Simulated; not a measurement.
# CH3Cl2Pb at 2 levels of theory: results, times and hardware

CH3Cl2Pb has 7 atoms, and is taken here with a charge of −1 and with spin multiplicity 3, which need not be its ground state. A run at the CCSD(T)/def2-SVPD level (130 basis functions) took 16 s, on 8 threads of an Intel Xeon 6975P-C (Granite Rapids). Every run below took under a minute.

Neighbour distances: Pb–Cl 2.66 to 2.67 Å, C–H 1.09 Å. No bond of normal length joins CH3 and PbCl2, which come within 2.79 Å. Single points, run with an electronic-structure code. Settings: unrestricted; core potential. Each run used 8 threads of an Intel Xeon 6975P-C (Granite Rapids).

| Method | Basis | Energy (hartree) | Correlation energy (hartree) | Wall time | Notes |
| --- | --- | --- | --- | --- | --- |
| MP2 | def2-TZVPPD (246 functions) | −1151.54761 | −0.94107 | 2.4 s | 15 frozen orbitals |
| CCSD(T) | def2-SVPD (130 functions) | −1150.85731 | −0.59371 | 16 s | 15 frozen orbitals |

No ratio is drawn from the two times, since the runs differ in settings.

The CCSD(T)/def2-SVPD run was launched with `dft run input.yaml --threads 8 --pin off --max-ram 27840MiB --events-out events.jsonl --progress --plain --runs-dir runs`.

Times are wall-clock times, each measured once on a shared host, where other jobs can slow it. The program was a development build of December 2026, and later builds may differ in speed. Unless noted, its times include a search for a lower state from other starts. Results belong to these settings; their convergence is not shown here.
